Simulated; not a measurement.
# Timings for C2H8Be2: PBE, PBE0 and more

C2H8Be2 has 12 atoms, and is taken here with a charge of −1 and with spin multiplicity 2. A run at the PBE0-D4/def2-TZVPD level (190 basis functions) finished in 2.7 s, on 4 threads of an Intel Xeon 6975P-C (Granite Rapids), building on an earlier run. Every run below took under ten seconds.

Neighbour distances: Be–C 1.83 Å, Be–Be 1.99 Å, C–H 1.09 to 1.10 Å, Be–H 1.35 Å. Single points, run with an electronic-structure code. Settings: def2-TZVPD (190 functions); unrestricted; no search from other starts; started from an earlier run. Each one ran with 4 threads of an Intel Xeon 6975P-C (Granite Rapids).
- PBE-D4: 2.0 s; energy −110.34520 hartree
- r²SCAN-D4: 5.5 s; energy −110.45252 hartree
- PBE0-D4: 2.7 s; energy −110.37404 hartree

No ratio to PBE-D4 is drawn for r²SCAN-D4 or PBE0-D4, because of a start from an earlier run. The highest filled level lies above zero in at least one run, where the extra charge is then held only by the finite basis.

The PBE0-D4 run was launched with `dft run in.yaml --threads 4 --pin off --events-out ev --progress --plain --max-ram 3916MiB`.

Times are wall-clock times, each measured once on a host shared with other jobs, which makes it rough. The program was a development build of December 2026, and later builds may differ in speed. The results hold for the settings shown, and need not be converged.
